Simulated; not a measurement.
How long does r²SCAN take for BSnH2Cl?

BSnH2Cl (SMILES [BH2][Sn][Cl]) has 5 atoms, and is taken here as neutral and with spin multiplicity 1. A run at the r²SCAN-D4/def2-SVP level (68 basis functions) needed 2.6 s, on 1 thread of an Intel Xeon at 2.5 GHz (Skylake/Cascade Lake). Every run below took under ten seconds.

Neighbour distances: Sn–Cl 2.38 Å, B–Sn 2.41 Å, B–H 1.17 to 1.18 Å. Single points, computed with an electronic-structure code. Each run used 1 thread of an Intel Xeon at 2.5 GHz (Skylake/Cascade Lake).

Method     Basis                    Energy (hartree)  HOMO–LUMO gap (eV)  Wall time  Notes
r²SCAN-D4  def2-SVP (68 functions)  −700.40468        2.03                2.6 s      no search from other starts; core potential
HF         STO-3G (43 functions)    −6443.41824       –                   1.3 s

No cost ratio is given, since the runs differ in settings.

The r²SCAN-D4/def2-SVP run was launched with:
    dft run input.yaml --threads 1 --pin off --max-ram 2610MiB --events-out events.jsonl --progress --plain --runs-dir runs

Times are wall-clock times, each measured once on a host shared with other jobs, which makes it rough. The program was a development build of December 2026, and later builds may differ in speed. Unless noted, its times include a search for a lower state from other starts. Results belong to these settings; their convergence is not shown here.
